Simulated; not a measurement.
# The cost of calculations on CuC24

The system is a supercell of composition CuC24 with a charge of +1 per cell. A run at the HSE06 level (25 atoms, 1×1×1 shifted k mesh) needed 4.7 s, on one NVIDIA H100 GPU and 4 threads of an AMD EPYC 7R13 (Zen 3). Every run below took under a minute.

Cell: 25 atoms, edges of 5.026, 5.026 and 7.539 Å, angles of 60°, 5.39 Å³ per atom. Single point with forces, populations and analysis of states, run with an electronic-structure code. Settings: plane waves to 420 eV with PAW; a 1×1×1 shifted k mesh; no spin polarisation; symmetry off. HSE06 took 4.7 s on one NVIDIA H100 GPU and 4 threads of an AMD EPYC 7R13 (Zen 3). Result: largest force 0.374 eV/Å.

At one k point in this cell, the results of HSE06 may be off.

Starting cell: 25 atoms, edges of 5.026, 5.026 and 7.539 Å, angles of 60°, 5.39 Å³ per atom. Its atoms' positions may differ from those above. Relaxation of the atoms, run with an electronic-structure code. Further output: populations. Settings: plane waves to 420 eV with PAW; a 1×1×1 shifted k mesh; no spin polarisation; symmetry off. PBEsol took 25 s on one NVIDIA H100 GPU and 4 threads of an AMD EPYC 7R13 (Zen 3). Result: gap 2.80 eV.

The HSE06 run was launched with `dft run in.yaml --threads 4 --pin off --max-ram 61750MiB --runs-dir r --events-out ev --progress --plain --backend cuda --devices 0, --max-vram 37GiB`.

Each time is the wall time of a single run on a host shared with other jobs, which makes it rough. Other jobs may have used the GPU too. The times of the program are those of a development build of December 2026. Gaps lie between the cell's highest filled and lowest empty level on the k mesh. The 1×1×1 mesh is coarse, and a denser one would cost more. Results belong to these settings; their convergence is not shown here.
